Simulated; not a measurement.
# Si6Te6: results and run times by method

Si6Te6 has 12 atoms, and is taken here as neutral and with spin multiplicity 1. A run at the PBE0-D4/def2-SVP level (264 basis functions) needed 31 s, on 4 threads of an Arm Neoverse V2, building on an earlier run.

Neighbour distances: Si–Te 2.45 to 2.88 Å, Si–Si 2.47 to 2.63 Å. Single points, computed with an electronic-structure code. Settings: def2-SVP (264 functions); no search from other starts; core potential; started from an earlier run. Each run used 4 threads of an Arm Neoverse V2.

| Method | Energy (hartree) | HOMO–LUMO gap (eV) | Dipole (D) | Wall time | Notes |
| --- | --- | --- | --- | --- | --- |
| PBE-D4 | −3343.94407 | 0.94 | 0.81 | 15 s | also forces |
| r²SCAN-D4 | −3345.25567 | 1.06 | – | 29 s |  |
| PBE0-D4 | −3344.16716 | 2.17 | – | 31 s |  |

No ratio to PBE-D4 is drawn for r²SCAN-D4 or PBE0-D4, since the runs differ in settings.

The PBE0-D4 run was launched with `dft run in.yaml --threads 4 --pin off --events-out ev --progress --plain --max-ram 6963MiB`.

Times are wall-clock times, each measured once on a shared host, where other jobs can slow it. The times of the program are those of a development build of December 2026. The results hold for the settings shown, and need not be converged.
